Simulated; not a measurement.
# SnSiNH3Cl: results and run times by method

SnSiNH3Cl (SMILES [Cl][Sn-]1[NH2+][SiH]1) has 7 atoms, and is taken here as neutral and with spin multiplicity 2. A run at the r²SCAN-D4/def2-SVP level (91 basis functions) took 3.9 s, on 2 threads of an AMD EPYC 7R43 (Zen 3).

Neighbour distances include: Sn–Cl 2.41 Å, Sn–Si 2.61 Å, Sn–N 2.49 Å, Si–N 1.84 Å. Single points, computed with an electronic-structure code. Settings: unrestricted. Each run used 2 threads of an AMD EPYC 7R43 (Zen 3).

| Method | Basis | Energy (hartree) | Wall time | Notes |
| --- | --- | --- | --- | --- |
| r²SCAN-D4 | def2-SVP (91 functions) | −1020.30420 | 3.9 s | no search from other starts; core potential |
| HF | STO-3G (53 functions) | −6758.99683 | 1.7 s |  |

No cost ratio is given, since the runs differ in settings.

The r²SCAN-D4/def2-SVP run was launched with `dft run input.yaml --threads 2 --pin off --max-ram 4350MiB --events-out events.jsonl --progress --plain --runs-dir runs`.

Each time is the wall time of a single run on a shared host, where other jobs can slow it. The times of the program are those of a development build of December 2026. Unless noted, its times include a search for a lower state from other starts. Results belong to these settings; their convergence is not shown here.
